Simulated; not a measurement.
# Timings for CH8O2Si3: r²SCAN, CCSD(T) and more

CH8O2Si3 (SMILES O=C[SiH](O)[SiH2][SiH3]) has 14 atoms, and is taken here as neutral and with spin multiplicity 1. A run at the CCSD(T)/def2-SVP level (136 basis functions) took 12 s, on 2 threads of an Intel Xeon 6975P-C (Granite Rapids). Every run below took under a minute.

Neighbour distances include: Si–Si 2.35 Å, Si–O 1.67 Å, Si–C 1.94 Å, C–O 1.22 Å. Single points, computed with an electronic-structure code. Hardware for each run: 2 threads of an Intel Xeon 6975P-C (Granite Rapids).

| Method | Basis | Energy (hartree) | Correlation energy (hartree) | Wall time | Notes |
| --- | --- | --- | --- | --- | --- |
| MP2 | def2-TZVPP (331 functions) | −1060.18012 | −0.99777 | 11 s | 18 frozen orbitals |
| CCSD(T) | def2-SVP (136 functions) | −1059.52616 | −0.89009 | 12 s | 18 frozen orbitals |

No cost ratio is given, since the runs differ in settings.

Another geometry was used too. Neighbour distances include: Si–Si 2.31 to 2.32 Å, Si–O 1.63 Å, Si–C 1.91 Å, C–O 1.21 Å. Single point, computed with an electronic-structure code. Settings: def2-SVP (136 functions); no search from other starts. r²SCAN-D4 took 1.6 s on 2 threads of an Intel Xeon 6975P-C (Granite Rapids). Result: energy −1061.24689 hartree, HOMO–LUMO gap 3.23 eV.

The CCSD(T)/def2-SVP run was launched with `dft run input.yaml --threads 2 --pin off --max-ram 5220MiB --events-out events.jsonl --progress --plain --runs-dir runs`.

Each time is the wall time of a single run on a host shared with other jobs, which makes it rough. The times of the program are those of a development build of December 2026. Unless noted, its times include a search for a lower state from other starts. Results belong to these settings; their convergence is not shown here.
